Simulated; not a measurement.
# CH6InNS at 2 levels of theory: results, times and hardware

CH6InNS has 10 atoms, and is taken here as neutral and with spin multiplicity 3, which need not be its ground state. A run at the B2GP-PLYP/def2-mTZVPP level (136 basis functions) needed 23 s, on 4 threads of an Arm Neoverse V1.

Neighbour distances include: In–S 2.76 Å, In–C 2.18 Å, C–S 1.91 Å, C–N 1.41 Å. Single point with forces, run with an electronic-structure code. Settings: def2-mTZVPP (136 functions); unrestricted; core potential. ωB97X-V took 23 s on 4 threads of an Arm Neoverse V1. Result: energy −684.51124 hartree, dipole 6.21 D.

Another geometry was used too. Neighbour distances include: In–S 2.59 Å, In–C 2.37 Å, C–S 1.93 Å, C–N 1.56 Å. No bond of normal length joins CH5InNS and H, which come within 1.55 Å. The geometry need not be a minimum. Single point with forces, run with an electronic-structure code. Settings: def2-mTZVPP (136 functions); unrestricted; core potential. B2GP-PLYP (11 frozen orbitals) took 23 s on 4 threads of an Arm Neoverse V1. Result: energy −683.39903 hartree.

The B2GP-PLYP run was launched with `dft run in.yaml --threads 4 --pin off --events-out ev --progress --plain --max-ram 10444MiB`.

Each time is the wall time of a single run on a host shared with other jobs, which makes it rough. The times of the program are those of a development build of December 2026. Unless noted, its times include a search for a lower state from other starts. Results belong to these settings; their convergence is not shown here.
